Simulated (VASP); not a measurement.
# Timings for AcC: LDA, r²SCAN and more

The system is a crystal of composition AcC. A run at the r²SCAN level (4 atoms, 8×8×8 k mesh) finished in 13 min in VASP, with 1 MPI rank on an Intel Xeon.

Cell: 4 atoms, space group P4/nmm, edges of 4.840, 4.840 and 4.338 Å, angles of 90°, 25.40 Å³ per atom. Single points with forces and stress, computed with VASP 6.6.1. Settings: an 8×8×8 k mesh; no spin polarisation.

| Method | Basis | Gap (eV) | Pressure (GPa) | Largest force (eV/Å) | Wall time | Hardware | Notes |
| --- | --- | --- | --- | --- | --- | --- | --- |
| LDA | PAW (Ac, C), 600 eV | none | −7.5 | 0.189 | 2.3 min | 1 MPI rank, AMD EPYC (Zen 5) |  |
| PBEsol | PAW (Ac, C), 600 eV | none | −6.0 | 0.099 | 2.3 min | 1 MPI rank, AMD EPYC (Zen 5) |  |
| r²SCAN | PAW (Ac, C), 800 eV | none | −3.7 | 0.049 | 13 min | 1 MPI rank, Intel Xeon | also fields on a grid |

No ratio to LDA is drawn for r²SCAN, since the runs differ in hardware and settings. The time of r²SCAN includes a first step with PBE, which took 3.7 min.

Each step of the r²SCAN run was launched with `mpirun -np 1 vasp_std > vasp.out`.

Times are wall-clock times, each measured once on a host shared with other jobs, which makes it rough. The results hold for the settings shown, and need not be converged.
